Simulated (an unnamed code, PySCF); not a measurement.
What PBE and CCSD(T) cost for C4H2Li2

C4H2Li2 has 8 atoms, and is taken here as neutral and with spin multiplicity 1. A run at the CCSD(T)/def2-TZVPP level (190 basis functions) took 24 s in the unnamed code, on 4 threads of an Arm Neoverse V2, building on an earlier run.

Neighbour distances: C–C 1.23 Å, Li–C 2.03 to 2.09 Å, Li–Li 2.43 Å, C–H 1.08 Å. Single points, run with the unnamed code. Settings: no search from other starts. Each run used 4 threads of an Arm Neoverse V2.

Method        Basis                       Energy (hartree)  Correlation energy (hartree)  HOMO–LUMO gap (eV)  Wall time  Notes
LDA           def2-TZVP (164 functions)   −166.93612        –                             5.15                0.55 s     started from an earlier run
PBE-D4        def2-TZVP (164 functions)   −168.40379        –                             5.00                0.85 s     started from an earlier run
B97M-V        def2-TZVP (164 functions)   −168.71074        –                             5.26                3.5 s      started from an earlier run
r²SCAN-D4     def2-TZVP (164 functions)   −168.54756        –                             5.78                1.9 s      started from an earlier run; also forces
HF            6-31G (58 functions)        −167.41745        –                             10.78               0.20 s
BHLYP-D4      def2-TZVP (164 functions)   −168.56357        –                             8.12                1.1 s      started from an earlier run
CAM-B3LYP-D4  def2-TZVP (164 functions)   −168.54731        –                             8.62                1.1 s      started from an earlier run
PBE0-D4       def2-TZVP (164 functions)   −168.41837        –                             6.76                1.0 s      started from an earlier run
MP2           def2-TZVP (164 functions)   −168.21823        −0.68495                      –                   0.65 s     4 frozen orbitals; started from an earlier run
RPA@PBE       def2-TZVP (164 functions)   −168.62247        −1.12507                      –                   1.6 s      4 frozen orbitals; started from an earlier run
CCSD(T)       def2-TZVPP (190 functions)  −168.28885        −0.75410                      –                   24 s       4 frozen orbitals; started from an earlier run

No ratio to PBE-D4/def2-TZVP is drawn for the higher levels, because of different settings or a start from an earlier run.

Another geometry was used too. Neighbour distances: C–C 1.21 Å, Li–C 2.00 to 2.15 Å, Li–Li 2.44 Å, C–H 1.06 Å. Single points, computed with PySCF 2.14.0. Hardware for each run: 1 thread of an Intel Xeon at 2.5 GHz (Skylake/Cascade Lake).

Method   Basis                    Energy (hartree)  Correlation energy (hartree)  HOMO–LUMO gap (eV)  Notes
r²SCAN   pcseg-2 (178 functions)  −168.54401        –                             5.84                also forces
HF       def2-SVP (84 functions)  −167.34685        –                             10.76               also forces
TPSSh    pcseg-2 (178 functions)  −168.66670        –                             5.87                also forces
MP2      def2-SVP (84 functions)  −167.86270        −0.51584                      –                   4 frozen orbitals; also forces
CCSD(T)  cc-pVDZ (94 functions)   −168.05886        −0.57419                      –                   4 frozen orbitals

At the same numerical settings on the same kind of machine, TPSSh/pcseg-2 took about as long as r²SCAN/pcseg-2. No ratio to r²SCAN/pcseg-2 is drawn for MP2/def2-SVP or CCSD(T)/cc-pVDZ, since the runs differ in settings.

The CCSD(T)/def2-TZVPP run was launched with:
    dft run in.yaml --threads 4 --pin off --events-out ev --progress --plain --max-ram 3916MiB

Each time is the wall time of a single run on a host shared with other jobs, which makes it rough. The times of the unnamed code are those of a development build of December 2026. The results hold for the settings shown, and need not be converged.
